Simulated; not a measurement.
How long does CCSD(T) take for C2HOS?

C2HOS (SMILES [O-]C=C=S) has 5 atoms, and is taken here with a charge of −1 and with spin multiplicity 1. A run at the CCSD(T)/def2-SVPD level (98 basis functions) needed 17 s, on 1 thread of an Intel Xeon 6975P-C (Granite Rapids). Every run below took under a minute.

Neighbour distances: C–S 1.64 Å, C–O 1.28 Å, C–C 1.39 Å, C–H 1.14 Å. Single points, run with an electronic-structure code. Each run used 1 thread of an Intel Xeon 6975P-C (Granite Rapids).

Method   Basis                        Energy (hartree)  Correlation energy (hartree)  Wall time  Notes
MP2      def2-TZVPPD (182 functions)  −549.44552        −0.72258                      8.7 s      8 frozen orbitals
CCSD(T)  def2-SVPD (98 functions)     −549.07236        −0.65232                      17 s       8 frozen orbitals

No cost ratio is given, since the runs differ in settings.

Another geometry was used too. Neighbour distances: C–S 1.61 Å, C–O 1.25 Å, C–C 1.34 Å, C–H 1.14 Å. Single point, computed with an electronic-structure code. Settings: def2-SVPD (98 functions); no search from other starts. r²SCAN-D4 took 1.0 s on 1 thread of an Intel Xeon 6975P-C (Granite Rapids). Result: energy −549.86824 hartree.

The CCSD(T)/def2-SVPD run was launched with:
    dft run input.yaml --threads 1 --pin off --max-ram 2610MiB --events-out events.jsonl --progress --plain --runs-dir runs

Times are wall-clock times, each measured once on a host shared with other jobs, which makes it rough. The program was a development build of December 2026, and later builds may differ in speed. Unless noted, its times include a search for a lower state from other starts. Results belong to these settings; their convergence is not shown here.
